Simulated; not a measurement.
# CH2AlBGa: results and run times by method

CH2AlBGa (SMILES [BH][C]([AlH])[Ga]) has 6 atoms, and is taken here as neutral and with spin multiplicity 2. A run at the CCSD(T)/def2-SVP level (88 basis functions) needed 14 s, on 2 threads of an Intel Xeon at 2.7 GHz. Every run below took under a minute.

Neighbour distances include: Ga–C 2.10 Å, Al–C 1.92 Å, B–C 1.38 Å, Al–H 1.63 Å. Single points, run with an electronic-structure code. Settings: unrestricted. Each one ran with 2 threads of an Intel Xeon at 2.7 GHz.
- PBE0 (def2-TZVPD, 189 functions; also forces): 13 s; energy −2230.93758 hartree, dipole 0.90 D
- MP2 (def2-TZVPP, 180 functions; 16 frozen orbitals): 13 s; energy −2229.35589 hartree, correlation energy −0.50741 hartree
- CCSD(T) (def2-SVP, 88 functions; 16 frozen orbitals): 14 s; energy −2228.92961 hartree, correlation energy −0.48552 hartree

No ratio to PBE0/def2-TZVPD is drawn for MP2/def2-TZVPP or CCSD(T)/def2-SVP, since the runs differ in settings.

Another geometry was used too. Neighbour distances include: Ga–C 2.15 Å, Al–C 1.95 Å, B–C 1.38 Å, Al–H 1.67 Å. Single point, computed with an electronic-structure code. Settings: def2-SVP (88 functions); unrestricted; no search from other starts. r²SCAN-D4 took 2.4 s on 2 threads of an Intel Xeon at 2.7 GHz. Result: energy −2230.91108 hartree.

The CCSD(T)/def2-SVP run was launched with `dft run input.yaml --threads 2 --pin off --max-ram 4350MiB --events-out events.jsonl --progress --plain --runs-dir runs`.

Each time is the wall time of a single run on a shared host, where other jobs can slow it. The program was a development build of December 2026, and later builds may differ in speed. Unless noted, its times include a search for a lower state from other starts. The results hold for the settings shown, and need not be converged.
